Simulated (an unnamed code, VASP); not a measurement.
How long does r²SCAN take for CaHg2Ge2?

The system is a crystal of composition CaHg2Ge2. A run at the r²SCAN level (5 atoms, 6×6×6 k mesh) took 94 s in the unnamed code, on 1 thread of an AMD EPYC 7R43 (Zen 3), building on an earlier run.

Cell: 5 atoms, space group I4/mmm, edges of 4.516, 4.516 and 6.638 Å, angles of 70.1°, 70.1° and 90°, 23.73 Å³ per atom. Single point with forces, stress, bands on a path, DOS, Bader charges, populations and fields on a grid, computed with the unnamed code. Settings: plane waves to 500 eV with PAW; a 6×6×6 k mesh; no spin polarisation; started from an earlier run. r²SCAN took 94 s on 1 thread of an AMD EPYC 7R43 (Zen 3). Result: no gap, pressure 0.1 GPa, largest force 1.119 eV/Å.

The forces show that the atoms are well away from equilibrium.

Another cell: 5 atoms, space group I4/mmm, edges of 4.518, 4.518 and 6.641 Å, angles of 70.1°, 70.1° and 90°, 23.77 Å³ per atom. Single point with forces and stress, run with VASP 6.6.1. Settings: plane waves to 520 eV with PAW (Ca_sv, Ge_d, Hg); an 8×8×8 k mesh; no spin polarisation; PBE. Result: no gap, pressure 2.3 GPa, largest force 1.122 eV/Å.

The forces show that the atoms are well away from equilibrium.

The r²SCAN run was launched with:
    dft run input.yaml --threads 1 --pin off --max-ram 2560MiB --backend cpu --events-out ev --progress --plain --runs-dir out

Times are wall-clock times, each measured once on a shared host, where other jobs can slow it. The unnamed code was a development build of December 2026, and later builds may differ in speed. The results hold for the settings shown, and need not be converged.
